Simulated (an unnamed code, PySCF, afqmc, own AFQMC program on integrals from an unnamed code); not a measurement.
# AlNH3 at 16 levels of theory: results, times and hardware

AlNH3 has 5 atoms, and is taken here with a charge of +1 and with spin multiplicity 1. A run at the CCSDT(Q)/cc-pVTZ level (106 basis functions) took 3.9 s in the unnamed code, on one NVIDIA H100 GPU and 2 threads of an AMD EPYC 7R13 (Zen 3).

Neighbour distances: Al–N 1.77 Å, Al–H 1.60 Å, N–H 1.01 Å. Single points, run with the unnamed code.

| Method | Basis | Energy (hartree) | Correlation energy (hartree) | HOMO–LUMO gap (eV) | Wall time | Hardware | Notes |
| --- | --- | --- | --- | --- | --- | --- | --- |
| PBE | cc-pVTZ (106 functions) | −298.50646 | – | 1.44 | 2.9 s | 1 thread, Intel Xeon 6975P-C (Granite Rapids) |  |
| SVWN5 | cc-pVTZ (106 functions) | −297.19308 | – | 1.46 | 2.1 s | 1 thread, Intel Xeon 6975P-C (Granite Rapids) |  |
| r²SCAN | cc-pVTZ (106 functions) | −298.65279 | – | 1.97 | 4.2 s | 1 thread, Intel Xeon 6975P-C (Granite Rapids) |  |
| HF | cc-pVTZ (106 functions) | −297.86503 | – | 9.58 | 1.7 s | 1 thread, Intel Xeon 6975P-C (Granite Rapids) |  |
| B3LYP | cc-pVTZ (106 functions) | −298.73845 | – | 2.96 | 3.3 s | 1 thread, Intel Xeon 6975P-C (Granite Rapids) |  |
| PBE0 | cc-pVTZ (106 functions) | −298.53067 | – | 3.55 | 2.9 s | 1 thread, Intel Xeon 6975P-C (Granite Rapids) |  |
| ωB97M-V | cc-pVTZ (106 functions) | −298.67218 | – | 7.75 | 13 s | 1 thread, Intel Xeon 6975P-C (Granite Rapids) |  |
| B2PLYP | cc-pVTZ (106 functions) | −298.55494 | – | – | 4.5 s | 1 thread, Intel Xeon 6975P-C (Granite Rapids) | 6 frozen orbitals |
| MP2 | cc-pVTZ (106 functions) | −298.14340 | −0.27837 | – | 1.9 s | 1 thread, Intel Xeon 6975P-C (Granite Rapids) | 6 frozen orbitals |
| RPA@PBE | cc-pVTZ (106 functions) | −298.32146 | −0.47868 | – | 5.4 s | 1 thread, Intel Xeon 6975P-C (Granite Rapids) | 6 frozen orbitals |
| CCSD(T) | cc-pVTZ (106 functions) | −298.17184 | −0.30681 | – | 11 s | 1 thread, Intel Xeon 6975P-C (Granite Rapids) | 6 frozen orbitals |
| CCSDT | STO-3G (17 functions) | −294.40514 | −0.11204 | – | 0.28 s | 1 thread, Intel Xeon Platinum 8259CL (Cascade Lake) | 6 frozen orbitals |
| CCSDT(Q) | STO-3G (17 functions) | −294.40509 | −0.11199 | – | 0.30 s | 1 thread, Intel Xeon Platinum 8259CL (Cascade Lake) | 6 frozen orbitals |
| CCSDTQ | STO-3G (17 functions) | −294.40499 | −0.11189 | – | 2.1 s | 1 thread, Intel Xeon Platinum 8259CL (Cascade Lake) | 6 frozen orbitals |
| full CI | STO-3G (17 functions) | −294.40494 | – | – | 1.5 s | 1 thread, Intel Xeon Platinum 8259CL (Cascade Lake) | 6 frozen orbitals |

At the same numerical settings on the same kind of machine, ωB97M-V/cc-pVTZ took about 3.0 times as long as r²SCAN/cc-pVTZ. No ratio to r²SCAN/cc-pVTZ is drawn for some of the others, because of different hardware or settings or searches for a lower state. MP2/cc-pVTZ gives 91 % of the correlation energy of CCSD(T)/cc-pVTZ.

Neighbour distances: Al–N 1.77 Å, Al–H 1.60 Å, N–H 1.01 Å. Single point, run with afqmc (an in-house AFQMC program). Settings: cc-pVDZ (47 functions); 10 correlated electrons; integrals made beforehand. AFQMC/HF (phaseless, with the HF trial state; statistical error 0.91 millihartree) result: energy −298.09220 hartree.

The geometry is the same as just above. Single points, run with the unnamed code.

| Method | Basis | Energy (hartree) | Correlation energy (hartree) | HOMO–LUMO gap (eV) | Wall time | Hardware | Notes |
| --- | --- | --- | --- | --- | --- | --- | --- |
| PBE | cc-pVTZ (106 functions) | −298.50649 | – | 1.44 | 2.1 s | 1 thread, AMD EPYC 7R13 (Zen 3) |  |
| CCSD(T) | def2-TZVPP (115 functions) | −298.17136 | −0.30567 | – | 1.8 s | 1 × NVIDIA H100 + 1 thread, AMD EPYC 7R13 (Zen 3) | 6 frozen orbitals |
| CCSDT(Q) | cc-pVTZ (106 functions) | −298.17289 | −0.30782 | – | 3.9 s | 1 × NVIDIA H100 + 2 threads, AMD EPYC 7R13 (Zen 3) | 6 frozen orbitals |

No ratio to PBE/cc-pVTZ is drawn for CCSD(T)/def2-TZVPP or CCSDT(Q)/cc-pVTZ, since the runs differ in hardware or settings.

Neighbour distances: Al–N 1.77 Å, Al–H 1.60 Å, N–H 1.01 Å. Single points, run with PySCF 2.14.0. Settings: cc-pVTZ (106 functions). Hardware for each run: 1 thread of an Arm Neoverse V2.

| Method | Energy (hartree) | HOMO–LUMO gap (eV) | Notes |
| --- | --- | --- | --- |
| r²SCAN | −298.65279 | 1.97 |  |
| PBE0 | −298.53067 | 3.55 |  |
| B2PLYP | −298.55494 | – | 6 frozen orbitals |

The CCSDT(Q)/cc-pVTZ run was launched with `dft run in.yaml --threads 2 --pin off --events-out ev --progress --plain --max-ram 15360MiB --backend cuda --devices 0, --max-vram 18GiB`.

Times are wall-clock times, each measured once on a host shared with other jobs, which makes it rough. Other jobs may have used the GPU too. The times of the unnamed code are those of a development build of December 2026. Unless noted, its times include a search for a lower state from other starts. Results belong to these settings; their convergence is not shown here.
